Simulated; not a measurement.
# Timings for AlSi2H7O3: r²SCAN, CCSD(T) and more

AlSi2H7O3 (SMILES [OH][AlH][O][SiH2]O[SiH3]) has 13 atoms, and is taken here as neutral and with spin multiplicity 1. A run at the CCSD(T)/def2-SVP level (131 basis functions) needed 29 s, on 2 threads of an Arm Neoverse V1. Every run below took under a minute.

Neighbour distances include: Si–O 1.63 to 1.68 Å, Al–O 1.70 to 1.72 Å, Si–H 1.49 to 1.52 Å, Al–H 1.57 Å. Single points, run with an electronic-structure code. Hardware for each run: 2 threads of an Arm Neoverse V1.
- MP2 (def2-TZVPP, 317 functions; 18 frozen orbitals): 17 s; energy −1049.89104 hartree, correlation energy −1.03696 hartree
- CCSD(T) (def2-SVP, 131 functions; 18 frozen orbitals): 29 s; energy −1049.14071 hartree, correlation energy −0.88335 hartree

No cost ratio is given, since the runs differ in settings.

Another geometry was used too. Neighbour distances include: Si–O 1.62 Å, Al–O 1.64 to 1.68 Å, Si–H 1.46 Å, Al–H 1.50 Å. Single point, computed with an electronic-structure code. Settings: def2-SVP (131 functions); no search from other starts. r²SCAN-D4 took 3.9 s on 2 threads of an Arm Neoverse V1. Result: energy −1050.88516 hartree, HOMO–LUMO gap 6.92 eV.

The CCSD(T)/def2-SVP run was launched with `dft run input.yaml --threads 2 --pin off --max-ram 6090MiB --events-out events.jsonl --progress --plain --runs-dir runs`.

Times are wall-clock times, each measured once on a host shared with other jobs, which makes it rough. The program was a development build of December 2026, and later builds may differ in speed. Unless noted, its times include a search for a lower state from other starts. Results belong to these settings; their convergence is not shown here.
